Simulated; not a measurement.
# InBSiF at 2 levels of theory: results, times and hardware

InBSiF (SMILES F[B]1[Si][In]1) has 4 atoms, and is taken here as neutral and with spin multiplicity 2. A run at the r²SCAN-D4/def2-SVP level (72 basis functions) needed 3.3 s, on 1 thread of an Intel Xeon 6975P-C (Granite Rapids).

Neighbour distances: In–Si 2.80 Å, In–B 2.73 Å, B–Si 1.83 Å, B–F 1.40 Å. Single points, computed with an electronic-structure code. Settings: unrestricted. Each run used 1 thread of an Intel Xeon 6975P-C (Granite Rapids).
- r²SCAN-D4 (def2-SVP, 72 functions; no search from other starts; core potential): 3.3 s; energy −604.07608 hartree
- HF (STO-3G, 46 functions): 3.3 s; energy −6090.75411 hartree

No cost ratio is given, since the runs differ in settings. ⟨S²⟩ of the unrestricted determinant reaches 1.22, against 0.75 for a pure spin state.

The r²SCAN-D4/def2-SVP run was launched with `dft run input.yaml --threads 1 --pin off --max-ram 2610MiB --events-out events.jsonl --progress --plain --runs-dir runs`.

Times are wall-clock times, each measured once on a shared host, where other jobs can slow it. The program was a development build of December 2026, and later builds may differ in speed. Unless noted, its times include a search for a lower state from other starts. Results belong to these settings; their convergence is not shown here.
